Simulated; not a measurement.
What r²SCAN and HSE06 cost for AgInS2

The system is a periodic cell of composition AgInS2. A run at the HSE06 level (64 atoms, 1×1×1 k mesh) finished in 67 s, on one NVIDIA H100 GPU and 4 threads of an AMD EPYC 7R13 (Zen 3). Every run below took under five minutes.

Cell: 64 atoms, edges of 11.605, 11.605 and 11.335 Å, angles of 90°, 23.85 Å³ per atom. Single points with forces, populations and analysis of states, computed with an electronic-structure code. Settings: a 1×1×1 k mesh; no spin polarisation. Each run used one NVIDIA H100 GPU and 4 threads of an AMD EPYC 7R13 (Zen 3).

Method  Basis        Gap (eV)  Largest force (eV/Å)  Wall time
r²SCAN  PAW, 500 eV  0.75      0.385                 15 s
HSE06   PAW, 420 eV  1.42      0.517                 67 s

No cost ratio is given, since the runs differ in settings.

The HSE06 run was launched with:
    dft run in.yaml --threads 4 --pin off --max-ram 61750MiB --runs-dir r --events-out ev --progress --plain --backend cuda --devices 0, --max-vram 37GiB

Each time is the wall time of a single run on a shared host, where other jobs can slow it. Other jobs may have used the GPU too. The program was a development build of December 2026, and later builds may differ in speed. Gaps are read on the k mesh, which can miss the band edges. Results belong to these settings; their convergence is not shown here.
